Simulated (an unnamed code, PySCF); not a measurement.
# The cost of calculations on C6H5NSe

C6H5NSe (SMILES CC#Cc1cnc[se]1) has 13 atoms, and is taken here as neutral and with spin multiplicity 1.

Neighbour distances: C–Se 1.89 Å, C–N 1.28 to 1.35 Å, C–C 1.21 to 1.44 Å, C–H 1.08 to 1.09 Å. Single points, computed with the unnamed code. Hardware for each run: 4 threads of an Arm Neoverse V1.

| Method | Basis | Energy (hartree) | Wall time | Notes |
| --- | --- | --- | --- | --- |
| r²SCAN-D4 | def2-SVP (155 functions) | −2687.20508 | 2.6 s | no search from other starts |
| HF | STO-3G (58 functions) | −2654.53293 | 0.34 s |  |

No ratio is drawn from the two times, since the runs differ in settings.

Another geometry was used too. Neighbour distances: C–Se 1.87 to 1.92 Å, C–N 1.27 to 1.33 Å, C–C 1.23 to 1.42 Å, C–H 1.09 to 1.13 Å. The geometry need not be a minimum. NMR calculation, run with PySCF 2.14.0 (with in-house routines). Settings: pcSseg-1 (185 functions); density fitting; PBE0. Result: mean C shielding 75.6 ppm, mean H shielding 26.34 ppm, HOMO–LUMO gap 4.45 eV.

The r²SCAN-D4/def2-SVP run was launched with `dft run input.yaml --threads 4 --pin off --max-ram 7830MiB --events-out events.jsonl --progress --plain --runs-dir runs`.

Times are wall-clock times, each measured once on a host shared with other jobs, which makes it rough. The unnamed code was a development build of December 2026, and later builds may differ in speed. Unless noted, its times include a search for a lower state from other starts. Results belong to these settings; their convergence is not shown here.
